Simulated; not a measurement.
# The cost of calculations on CH5AlN

CH5AlN has 8 atoms, and is taken here as neutral and with spin multiplicity 2. A run at the CCSD(T)/def2-TZVPP level (174 basis functions) needed 92 s, on 2 threads of an Intel Xeon 6975P-C (Granite Rapids).

Neighbour distances: Al–C 2.07 Å, C–N 1.27 Å, Al–H 1.60 to 1.63 Å, N–H 1.02 Å. Single points, computed with an electronic-structure code. Settings: def2-TZVPP (174 functions); unrestricted. Each run used 2 threads of an Intel Xeon 6975P-C (Granite Rapids).

| Method | Energy (hartree) | Correlation energy (hartree) | Wall time | Notes |
| --- | --- | --- | --- | --- |
| PBE-D4 | −337.95767 | – | 1.4 s |  |
| r²SCAN-D4 | −338.13691 | – | 2.5 s |  |
| B3LYP-D4 | −338.25796 | – | 1.9 s |  |
| PBE0-D4 | −337.98848 | – | 1.9 s |  |
| ωB97M-V | −338.14838 | – | 5.5 s |  |
| CCSD(T) | −337.58145 | −0.48462 | 92 s | 7 frozen orbitals |

No ratio to PBE-D4 is drawn for the higher levels, because of different settings or searches for a lower state.

The CCSD(T) run was launched with `dft run in.yaml --threads 2 --pin off --events-out ev --progress --plain --max-ram 4352MiB`.

Each time is the wall time of a single run on a shared host, where other jobs can slow it. The program was a development build of December 2026, and later builds may differ in speed. Unless noted, its times include a search for a lower state from other starts. The results hold for the settings shown, and need not be converged.
